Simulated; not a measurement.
# CH3AlSiSn: results and run times by method

CH3AlSiSn has 7 atoms, and is taken here as neutral and with spin multiplicity 1. A run at the r²SCAN-D4/def2-SVP level (91 basis functions) needed 3.6 s, on 1 thread of an Arm Neoverse V1. Every run below took under ten seconds.

Neighbour distances include: Sn–Si 2.61 Å, Al–Sn 2.64 Å, Al–Si 2.72 Å, Si–C 1.75 Å. Single points, run with an electronic-structure code. Each one ran with 1 thread of an Arm Neoverse V1.
- r²SCAN-D4 (def2-SVP, 91 functions; no search from other starts; core potential): 3.6 s; energy −785.84758 hartree
- HF (STO-3G, 53 functions): 1.4 s; energy −6526.88303 hartree

No ratio is drawn from the two times, since the runs differ in settings.

The r²SCAN-D4/def2-SVP run was launched with `dft run input.yaml --threads 1 --pin off --max-ram 2610MiB --events-out events.jsonl --progress --plain --runs-dir runs`.

Each time is the wall time of a single run on a host shared with other jobs, which makes it rough. The times of the program are those of a development build of December 2026. Unless noted, its times include a search for a lower state from other starts. The results hold for the settings shown, and need not be converged.
